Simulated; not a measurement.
# TiN3H6 at 3 levels of theory: results, times and hardware

TiN3H6 has 10 atoms, and is taken here with a charge of −1 and with spin multiplicity 3, which need not be its ground state. A run at the PBE0-D4/def2-TZVPD level (213 basis functions) finished in 30 s, on 4 threads of an Arm Neoverse V1.

Neighbour distances: Ti–N 1.89 Å, N–H 1.02 Å. Single points, computed with an electronic-structure code. Settings: def2-TZVPD (213 functions); unrestricted; no search from other starts. Each run used 4 threads of an Arm Neoverse V1.

| Method | Energy (hartree) | Wall time | Notes |
| --- | --- | --- | --- |
| LDA | −1014.05964 | 7.0 s | started from an earlier run |
| PBE-D4 | −1017.05215 | 15 s | started from an earlier run |
| PBE0-D4 | −1017.06309 | 30 s |  |

No ratio to PBE-D4 is drawn for PBE0-D4, since the runs differ in settings. The highest filled level lies above zero in at least one run, where the extra charge is then held only by the finite basis.

The PBE0-D4 run was launched with `dft run in.yaml --threads 4 --pin off --events-out ev --progress --plain --max-ram 4787MiB`.

Each time is the wall time of a single run on a shared host, where other jobs can slow it. The times of the program are those of a development build of December 2026. Results belong to these settings; their convergence is not shown here.
